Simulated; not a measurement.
# What PBE and r²SCAN cost for Zr3Pb

The system is a crystal of composition Zr3Pb. A relaxation of cell and atoms at the r²SCAN level (8 atoms, 6×6×8 k mesh) finished in 7.3 min, on 1 thread of an Arm Neoverse V1. Every run below took under ten minutes.

Starting cell: 8 atoms, space group P6_3/mmc, edges of 6.453, 6.453 and 5.180 Å, angles of 90°, 90° and 120°, 23.35 Å³ per atom. Relaxations of cell and atoms, run with an electronic-structure code. Settings: a 6×6×8 k mesh; no spin polarisation.

| Method | Basis | Relaxed volume (Å³/atom) | Gap (eV) | Wall time | Hardware |
| --- | --- | --- | --- | --- | --- |
| PBE | PAW, 420 eV | 23.02 | none | 3.2 min | 1 thread, Intel Xeon Platinum 8259CL (Cascade Lake) |
| r²SCAN | PAW, 500 eV | 22.87 | none | 7.3 min | 1 thread, Arm Neoverse V1 |

No ratio is drawn from the two times, since the runs differ in hardware and settings.

The r²SCAN run was launched with `dft run input.yaml --threads 1 --pin off --max-ram 3072MiB --backend cpu --events-out ev --progress --plain --runs-dir out`.

Each time is the wall time of a single run on a host shared with other jobs, which makes it rough. The times of the program are those of a development build of December 2026. The results hold for the settings shown, and need not be converged.
